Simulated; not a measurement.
# The cost of calculations on Sn8O15Cl

The system is a supercell of composition Sn8O15Cl with a charge of +1 per cell. A run at the HSE06 level (24 atoms, 1×1×1 shifted k mesh) needed 18 s, on 8 threads of an Arm Neoverse V2, building on an earlier run. Every run below took under a minute.

Cell: 24 atoms, edges of 6.827, 6.827 and 6.476 Å, angles of 90°, 12.58 Å³ per atom. Single points with forces, run with an electronic-structure code. Settings: a 1×1×1 shifted k mesh; no spin polarisation. Each one ran with 8 threads of an Arm Neoverse V2.
- LDA (plane waves to 420 eV with PAW (an earlier set)): 2.0 s; gap 2.84 eV, largest force 0.212 eV/Å
- PBE (plane waves to 550 eV with PAW (an earlier set)): 2.9 s; gap 2.96 eV, largest force 0.009 eV/Å
- r²SCAN (plane waves to 500 eV with PAW (an earlier set)): 3.4 s; gap 3.58 eV, largest force 0.201 eV/Å
- HSE06 (plane waves to 420 eV with PAW (an earlier set); started from an earlier run; also populations and analysis of states): 18 s; gap 4.73 eV, largest force 0.318 eV/Å

No ratio to PBE is drawn for r²SCAN or HSE06, since the runs differ in settings. The gap is 1.89 eV wider with HSE06 than with LDA.

The HSE06 run was launched with `dft run input.yaml --threads 8 --pin off --max-ram 19783MiB --backend cpu --events-out ev --progress --plain --runs-dir out`.

Each time is the wall time of a single run on a shared host, where other jobs can slow it. The program was a development build of December 2026, and later builds may differ in speed. Gaps lie between the cell's highest filled and lowest empty level on the k mesh. The 1×1×1 mesh is coarse, and a denser one would cost more. Results belong to these settings; their convergence is not shown here.
